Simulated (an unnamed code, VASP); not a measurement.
# Timings for InAlBi2: PBE, HSE06 and more

The system is a crystal of composition InAlBi2. A run at the HSE06 level (4 atoms, 4×4×2 k mesh) needed 50 min in VASP, with 1 MPI rank on an Intel Xeon.

Cell: 4 atoms, space group P-4m2, edges of 4.642, 4.642 and 6.552 Å, angles of 90°, 35.30 Å³ per atom. Single points with forces, stress and fields on a grid, run with VASP 6.6.1. Settings: no spin polarisation.
- PBE (plane waves to 520 eV with PAW (Al, Bi_d, In_d); 6×6×4 mesh): 49 s with 1 MPI rank on an Intel Xeon 6975P-C (Granite Rapids); no gap, pressure 1.3 GPa, largest force 0.065 eV/Å
- r²SCAN (plane waves to 520 eV with PAW (Al, Bi_d, In_d); 6×6×4 mesh): 2.7 min with 1 MPI rank on an Intel Xeon 6975P-C (Granite Rapids); no gap, pressure −0.1 GPa, largest force 0.015 eV/Å
- HSE06 (plane waves to 400 eV with PAW (Al, Bi_d, In_d); 4×4×2 mesh): 50 min with 1 MPI rank on an Intel Xeon; no gap, pressure 0.0 GPa, largest force 0.031 eV/Å

With matching settings and hardware, r²SCAN took about 3.3 times as long as PBE. No ratio to PBE is drawn for HSE06, since the runs differ in hardware and settings. The times of r²SCAN and HSE06 include a first step with PBE, which took 33 s and 21 s.

Starting cell: 4 atoms, space group P-4m2, edges of 4.599, 4.599 and 6.500 Å, angles of 90°, 34.37 Å³ per atom. Relaxation of cell and atoms, computed with the unnamed code. Settings: plane waves to 500 eV with PAW; a 10×10×8 k mesh; no spin polarisation; r²SCAN. Result: relaxed volume 35.26 Å³/atom, no gap.

Each step of the HSE06 run was launched with `mpirun -np 1 vasp_std > vasp.out`.

Each time is the wall time of a single run on a host shared with other jobs, which makes it rough. The unnamed code was a development build of December 2026. The 4×4×2 mesh is coarse, and a denser one would cost more. The results hold for the settings shown, and need not be converged.
